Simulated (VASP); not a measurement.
CrBr2 at 2 levels of theory: results, times and hardware

The system is a crystal of composition CrBr2. A run at the r²SCAN level (3 atoms, 6×6×3 k mesh) needed 2.3 min in VASP, with 1 MPI rank on an Intel Xeon 6975P-C (Granite Rapids). Every run below took under five minutes.

Cell: 3 atoms, space group P-3m1, edges of 3.935, 3.935 and 6.347 Å, angles of 90°, 90° and 120°, 28.37 Å³ per atom. Single points with forces, stress and populations, computed with VASP 6.6.1. Settings: spin-polarised.

Method  Basis                    k mesh  Gap (eV)  Pressure (GPa)  Largest force (eV/Å)  Net moment (μB)  Wall time  Hardware                                         Notes
PBE     PAW (Br, Cr_pv), 500 eV  8×8×4   none      −3.6            0.828                 4.00             78 s       1 MPI rank, Intel Xeon
r²SCAN  PAW (Br, Cr_pv), 520 eV  6×6×3   –         −7.1            1.247                 3.00             2.3 min    1 MPI rank, Intel Xeon 6975P-C (Granite Rapids)  total moment held

No cost ratio is given, since the runs differ in hardware and settings. The forces show that the atoms are well away from equilibrium.

The r²SCAN run was launched with:
    mpirun -np 1 vasp_std > vasp.out

Each time is the wall time of a single run on a host shared with other jobs, which makes it rough. The results hold for the settings shown, and need not be converged.
